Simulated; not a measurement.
# How long does CCSD(T) take for BNH6O3?

BNH6O3 (SMILES O[NH2+][BH-](O)O) has 11 atoms, and is taken here as neutral and with spin multiplicity 1. A run at the CCSD(T)/def2-SVP level (100 basis functions) finished in 8.7 s, on 2 threads of an Arm Neoverse V2. Every run below took under ten seconds.

Neighbour distances include: N–O 1.38 Å, B–O 1.42 to 1.45 Å, B–N 1.70 Å, O–H 0.96 to 1.00 Å. Single points, run with an electronic-structure code. Hardware for each run: 2 threads of an Arm Neoverse V2.
- PBE0 (def2-TZVPD, 248 functions; also forces): 8.7 s; energy −308.73037 hartree, HOMO–LUMO gap 7.83 eV, dipole 2.17 D
- MP2 (def2-TZVPP, 239 functions; 5 frozen orbitals): 6.0 s; energy −308.45759 hartree, correlation energy −1.06877 hartree
- CCSD(T) (def2-SVP, 100 functions; 5 frozen orbitals): 8.7 s; energy −307.91184 hartree, correlation energy −0.89791 hartree

No ratio to PBE0/def2-TZVPD is drawn for MP2/def2-TZVPP or CCSD(T)/def2-SVP, since the runs differ in settings.

The CCSD(T)/def2-SVP run was launched with `dft run input.yaml --threads 2 --pin off --max-ram 5220MiB --events-out events.jsonl --progress --plain --runs-dir runs`.

Times are wall-clock times, each measured once on a shared host, where other jobs can slow it. The program was a development build of December 2026, and later builds may differ in speed. Unless noted, its times include a search for a lower state from other starts. Results belong to these settings; their convergence is not shown here.
